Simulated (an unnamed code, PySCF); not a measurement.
# How long does B3LYP take for CH7BrGeSi?

CH7BrGeSi (SMILES [SiH3][CH2][GeH2][Br]) has 11 atoms, and is taken here as neutral and with spin multiplicity 1. An NMR calculation at the B3LYP/pcSseg-1 level (158 basis functions) finished in 15 s in PySCF, on 1 thread of an Arm Neoverse V2.

Neighbour distances include: Ge–Br 2.32 Å, Ge–C 1.95 Å, Si–C 1.89 Å, Ge–H 1.54 Å. NMR calculations, computed with PySCF 2.14.0 (with in-house routines). Settings: pcSseg-1 (158 functions); density fitting. Each run used 1 thread of an Arm Neoverse V2.

| Method | Mean C shielding (ppm) | Mean H shielding (ppm) | HOMO–LUMO gap (eV) | Wall time |
| --- | --- | --- | --- | --- |
| KT2 | 185.1 | 27.71 | 5.66 | 20 s |
| PBE | 181.5 | 27.70 | 5.68 | 19 s |
| B3LYP | 181.3 | 28.05 | 7.34 | 15 s |
| BHandHLYP | 188.8 | 28.25 | 9.95 | 16 s |
| PBE0 | 188.5 | 27.89 | 7.87 | 16 s |

On like hardware and at like settings, B3LYP took about 0.79 times as long as PBE. A ratio under one can come from fewer iterations or a quieter host. No ratio to PBE is drawn for BHandHLYP or PBE0, because of possibly different loads on the hosts.

Another geometry was used too. Neighbour distances include: Ge–Br 2.28 Å, Ge–C 1.97 Å, Si–C 1.91 Å, Ge–H 1.51 to 1.52 Å. Single point, computed with the unnamed code. Settings: def2-SVP (131 functions); no search from other starts. r²SCAN-D4 result: energy −4982.24748 hartree.

The r²SCAN-D4/def2-SVP run was launched with `dft run input.yaml --threads 2 --pin off --max-ram 4350MiB --events-out events.jsonl --progress --plain --runs-dir runs`.

Times are wall-clock times, each measured once on a host shared with other jobs, which makes it rough. Results belong to these settings; their convergence is not shown here.
